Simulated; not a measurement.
# How long does MP2 take for CuSn5?

CuSn5 has 6 atoms, and is taken here as neutral and with spin multiplicity 4, which need not be its ground state. A run at the MP2/def2-TZVP level (295 basis functions) finished in 70 s, on 4 threads of an Arm Neoverse V1, building on an earlier run.

Neighbour distances: Sn–Sn 2.93 to 3.21 Å, Cu–Sn 2.62 to 2.64 Å. Single points, computed with an electronic-structure code. Settings: unrestricted; no search from other starts. Each one ran with 4 threads of an Arm Neoverse V1.

| Method | Basis | Energy (hartree) | Correlation energy (hartree) | Wall time | Notes |
| --- | --- | --- | --- | --- | --- |
| PBE-D4 | def2-TZVP (295 functions) | −2712.03203 | – | 16 s | core potential; started from an earlier run |
| r²SCAN-D4 | def2-TZVP (295 functions) | −2712.64271 | – | 43 s | core potential; started from an earlier run |
| HF | STO-3G (153 functions) | −31437.08803 | – | 96 s |  |
| B3LYP-D4 | def2-TZVP (295 functions) | −2712.65831 | – | 61 s | core potential; started from an earlier run |
| BHLYP-D4 | def2-TZVP (295 functions) | −2711.82087 | – | 68 s | core potential; started from an earlier run |
| PBE0-D4 | def2-TZVP (295 functions) | −2712.04118 | – | 54 s | core potential; started from an earlier run |
| MP2 | def2-TZVP (295 functions) | −2707.87872 | −2.06846 | 70 s | 29 frozen orbitals; core potential; started from an earlier run |

No ratio to PBE-D4/def2-TZVP is drawn for the higher levels, because of a start from an earlier run. ⟨S²⟩ of the unrestricted determinant reaches 5.92, against 3.75 for a pure spin state.

The MP2/def2-TZVP run was launched with `dft run in.yaml --threads 4 --pin off --events-out ev --progress --plain --max-ram 6963MiB`.

Each time is the wall time of a single run on a shared host, where other jobs can slow it. The times of the program are those of a development build of December 2026. Results belong to these settings; their convergence is not shown here.
